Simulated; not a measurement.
# C7H16: results and run times by method

C7H16 (SMILES CCCC(C)CC) has 23 atoms, and is taken here as neutral and with spin multiplicity 1. A run at the CCSD(T)/6-31G level (95 basis functions) finished in 25 s, on 1 thread of an Intel Xeon Platinum 8259CL (Cascade Lake). Every run below took under five minutes.

Neighbour distances: C–C 1.52 to 1.53 Å, C–H 1.09 to 1.10 Å. Single points, run with an electronic-structure code.

| Method | Basis | Energy (hartree) | Correlation energy (hartree) | HOMO–LUMO gap (eV) | Dipole (D) | Wall time | Hardware | Notes |
| --- | --- | --- | --- | --- | --- | --- | --- | --- |
| PBE | 3-21G (95 functions) | −274.49137 | – | 9.31 | – | 9.9 s | 1 thread, Intel Xeon Platinum 8259CL (Cascade Lake) |  |
| r²SCAN | cc-pVDZ (178 functions) | −276.21872 | – | 8.98 | 0.06 | 11 s | 1 thread, Intel Xeon Platinum 8488C (Sapphire Rapids) | also forces |
| HF | def2-SVP (178 functions) | −274.20645 | – | 16.62 | 0.06 | 41 s | 1 thread, Arm Neoverse V1 | also forces |
| B3LYP | 6-31G* (137 functions) | −276.39590 | – | 10.50 | 0.05 | 41 s | 1 thread, Arm Neoverse V1 | also forces |
| PBE0 | def2-SVP (178 functions) | −275.84942 | – | 10.35 | 0.06 | 61 s | 1 thread, Arm Neoverse V1 | also forces |
| MP2 | 6-31G (95 functions) | −274.93248 | −0.64715 | – | – | 8.0 s | 1 thread, Intel Xeon Platinum 8259CL (Cascade Lake) | 7 frozen orbitals |
| CCSD(T) | 6-31G (95 functions) | −275.03827 | −0.75295 | – | – | 25 s | 1 thread, Intel Xeon Platinum 8259CL (Cascade Lake) | 7 frozen orbitals |

With matching settings and hardware, PBE0/def2-SVP took about 1.5 times as long as HF/def2-SVP. No ratio to HF/def2-SVP is drawn for B3LYP/6-31G*, MP2/6-31G or CCSD(T)/6-31G, since the runs differ in hardware or settings. MP2/6-31G gives 86 % of the correlation energy of CCSD(T)/6-31G.

The CCSD(T)/6-31G run was launched with `dft run job.yaml --threads 1 --pin off --max-ram 3480MiB --events-out events.jsonl --progress --plain --runs-dir runs`.

Times are wall-clock times, each measured once on a host shared with other jobs, which makes it rough. The times of the program are those of a development build of December 2026. Unless noted, its times include a search for a lower state from other starts. The results hold for the settings shown, and need not be converged.
